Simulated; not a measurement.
What PBE and PBE0 cost for Nb3S7

Nb3S7 has 10 atoms, and is taken here as neutral and with spin multiplicity 2. A run at the PBE0-D4/def2-SVP level (219 basis functions) took 35 s, on 4 threads of an Arm Neoverse V1. Every run below took under a minute.

Neighbour distances: Nb–Nb 2.81 to 3.47 Å, Nb–S 2.20 to 2.59 Å. Single points, computed with an electronic-structure code. Settings: def2-SVP (219 functions); unrestricted; no search from other starts; core potential. Each run used 4 threads of an Arm Neoverse V1.

Method     Energy (hartree)  Wall time  Notes
PBE-D4     −2956.84357       18 s       started from an earlier run
r²SCAN-D4  −2957.84955       48 s       started from an earlier run
PBE0-D4    −2956.90405       35 s

No ratio to PBE-D4 is drawn for r²SCAN-D4 or PBE0-D4, because of different settings or a start from an earlier run.

The PBE0-D4 run was launched with:
    dft run in.yaml --threads 4 --pin off --events-out ev --progress --plain --max-ram 6963MiB

Each time is the wall time of a single run on a host shared with other jobs, which makes it rough. The times of the program are those of a development build of December 2026. The results hold for the settings shown, and need not be converged.
